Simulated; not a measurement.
# Ti2Si: results and run times by method

Ti2Si has 3 atoms, and is taken here as neutral and with spin multiplicity 1. A run at the MP2/def2-TZVP level (127 basis functions) took 13 s, on 4 threads of an Arm Neoverse V2, building on an earlier run. Every run below took under a minute.

Neighbour distances: Ti–Ti 2.24 Å, Ti–Si 2.36 Å. Single points, run with an electronic-structure code. Settings: def2-TZVP (127 functions); no search from other starts; started from an earlier run. Each run used 4 threads of an Arm Neoverse V2.

| Method | Energy (hartree) | Correlation energy (hartree) | HOMO–LUMO gap (eV) | Dipole (D) | Wall time | Notes |
| --- | --- | --- | --- | --- | --- | --- |
| PBE-D4 | −1987.69014 | – | – | – | 3.8 s |  |
| r²SCAN-D4 | −1988.14876 | – | 0.24 | – | 13 s |  |
| HF | −1985.46589 | – | 6.48 | – | 8.0 s |  |
| B3LYP-D4 | −1988.27567 | – | 1.64 | 3.33 | 15 s | also forces |
| CAM-B3LYP-D4 | −1988.24757 | – | 4.40 | – | 5.5 s |  |
| r²SCANh-D4 | −1988.10524 | – | 0.96 | – | 19 s |  |
| PBE-QIDH | −1987.33595 | – | – | – | 6.5 s | 15 frozen orbitals |
| MP2 | −1986.28370 | −0.81777 | – | – | 13 s | 15 frozen orbitals |

No ratio to PBE-D4 is drawn for the higher levels, because of different settings or a start from an earlier run.

The MP2 run was launched with `dft run in.yaml --threads 4 --pin off --events-out ev --progress --plain --max-ram 3916MiB`.

Each time is the wall time of a single run on a shared host, where other jobs can slow it. The program was a development build of December 2026, and later builds may differ in speed. The results hold for the settings shown, and need not be converged.
